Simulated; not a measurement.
# How long does r²SCAN take for Hg2I?

The system is a crystal of composition Hg2I. A run at the r²SCAN level (6 atoms, 12×12×4 k mesh) finished in 1.8 min, on 1 thread of an Arm Neoverse V2. Every run below took under ten minutes.

Cell: 6 atoms, space group P6_3mc, edges of 4.346, 4.346 and 12.253 Å, angles of 90°, 90° and 120°, 33.40 Å³ per atom. Single points with forces and stress, computed with an electronic-structure code. Settings: a 12×12×4 k mesh; no spin polarisation. Each run used 1 thread of an Arm Neoverse V2.

| Method | Basis | Gap (eV) | Pressure (GPa) | Largest force (eV/Å) | Wall time | Notes |
| --- | --- | --- | --- | --- | --- | --- |
| PBE | PAW, 420 eV | none | 0.0 | 0.001 | 4.9 min | also bands on a path, DOS, Bader charges, populations and fields on a grid |
| r²SCAN | PAW, 500 eV | none | −1.1 | 0.158 | 1.8 min |  |

No cost ratio is given, since the runs differ in settings.

The r²SCAN run was launched with `dft run input.yaml --threads 1 --pin off --max-ram 2560MiB --backend cpu --events-out ev --progress --plain --runs-dir out`.

Times are wall-clock times, each measured once on a shared host, where other jobs can slow it. The program was a development build of December 2026, and later builds may differ in speed. The results hold for the settings shown, and need not be converged.
